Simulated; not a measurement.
How long does r²SCAN take for Rb2ZnF4?

The system is a crystal of composition Rb2ZnF4. A relaxation of cell and atoms at the r²SCAN+rVV10 level (7 atoms, 8×8×8 k mesh) needed 1.9 min, on 4 threads of an Arm Neoverse V1.

Starting cell: 7 atoms, space group R-3m, edges of 11.419 Å, angles of 18.7°, 19.13 Å³ per atom. Relaxation of cell and atoms, run with an electronic-structure code. Settings: plane waves to 500 eV with PAW; an 8×8×8 k mesh; no spin polarisation. r²SCAN+rVV10 took 1.9 min on 4 threads of an Arm Neoverse V1. Result: relaxed volume 17.63 Å³/atom, no gap.

Starting cell: 7 atoms, space group P1, edges of 11.586, 11.577 and 11.581 Å, angles of 18.6°, 18.1° and 18.6°, 19.40 Å³ per atom. Relaxation of cell and atoms, computed with an electronic-structure code. Settings: plane waves to 420 eV with PAW; a 6×6×6 k mesh; no spin polarisation. PBEsol took 11 min on 4 threads of an Arm Neoverse V1. Result: relaxed volume 18.38 Å³/atom, gap 4.15 eV.

The r²SCAN+rVV10 run was launched with:
    dft run input.yaml --threads 4 --pin off --max-ram 4608MiB --backend cpu --events-out ev --progress --plain --runs-dir out

Times are wall-clock times, each measured once on a shared host, where other jobs can slow it. The times of the program are those of a development build of December 2026. Gaps are read on the k mesh, which can miss the band edges. Results belong to these settings; their convergence is not shown here.
